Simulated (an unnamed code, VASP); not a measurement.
# The cost of calculations on KFeS2

The system is a crystal of composition KFeS2. A run at the PBE0 level (4 atoms, 4×4×4 k mesh) needed 30 min in VASP, with 4 MPI ranks on an AMD EPYC 9R14 (Zen 4).

Cell: 4 atoms, space group R-3m, edges of 3.499, 3.499 and 8.385 Å, angles of 78°, 102° and 120°, 21.57 Å³ per atom. Single point with forces, stress and populations, run with VASP 6.6.1. Settings: plane waves to 520 eV with PAW (Fe, K_sv, S); a 4×4×4 k mesh; spin-polarised. PBE0 took 30 min with 4 MPI ranks on an AMD EPYC 9R14 (Zen 4). Result: no gap, pressure −4.8 GPa, largest force 2.151 eV/Å, net moment 5.00 μB.

The forces show that the atoms are well away from equilibrium. The time of PBE0 includes a first step with PBE, which took 25 s.

Another cell: 4 atoms, space group R-3m, edges of 7.212 Å, angles of 30.4°, 21.33 Å³ per atom. Single point with forces, stress and populations, computed with the unnamed code. Settings: plane waves to 420 eV with fully relativistic PAW; a 6×6×6 k mesh; noncollinear spin; PBE+U+SOC (U = 4 eV on Fe). Result: gap 0.74 eV, pressure 0.6 GPa, largest force 0.836 eV/Å.

The forces show that the atoms are well away from equilibrium.

Each step of the PBE0 run was launched with `mpirun -np 4 vasp_std > vasp.out`.

Times are wall-clock times, each measured once on a host shared with other jobs, which makes it rough. Gaps are read on the k mesh, which can miss the band edges. The 4×4×4 mesh is coarse, and a denser one would cost more. The results hold for the settings shown, and need not be converged.
